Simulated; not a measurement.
# C4H6O2 at 11 levels of theory: results, times and hardware

C4H6O2 has 12 atoms, and is taken here with a charge of +1 and with spin multiplicity 2. A run at the CCSD(T)/cc-pVDZ level (114 basis functions) needed 9.5 min, on 1 thread of an Arm Neoverse V2.

Neighbour distances: C–O 1.19 to 1.43 Å, C–C 1.51 to 1.52 Å, C–H 1.09 Å. Single points, computed with an electronic-structure code. Settings: cc-pVDZ (114 functions); unrestricted. Each run used 1 thread of an Arm Neoverse V2.

| Method | Energy (hartree) | Correlation energy (hartree) | Wall time | Notes |
| --- | --- | --- | --- | --- |
| PBE | −305.79368 | – | 38 s |  |
| SVWN5 | −303.63402 | – | 17 s |  |
| r²SCAN | −305.98909 | – | 51 s |  |
| HF | −304.40174 | – | 19 s |  |
| B3LYP | −306.14273 | – | 31 s |  |
| PBE0 | −305.80654 | – | 31 s |  |
| ωB97M-V | −306.02721 | – | 2.4 min |  |
| B2PLYP | −305.84039 | – | 34 s | 6 frozen orbitals |
| MP2 | −305.24738 | −0.84564 | 61 s | 6 frozen orbitals |
| RPA@PBE | −305.70938 | −1.40528 | 74 s | 6 frozen orbitals |
| CCSD(T) | −305.33657 | −0.93483 | 9.5 min | 6 frozen orbitals |

No ratio to PBE is drawn for the higher levels, because of different settings or searches for a lower state. MP2 gives 90 % of the correlation energy of CCSD(T).

The CCSD(T) run was launched with `dft run job.yaml --threads 1 --pin off --max-ram 3480MiB --events-out events.jsonl --progress --plain --runs-dir runs`.

Times are wall-clock times, each measured once on a shared host, where other jobs can slow it. The program was a development build of December 2026, and later builds may differ in speed. Unless noted, its times include a search for a lower state from other starts. The results hold for the settings shown, and need not be converged.
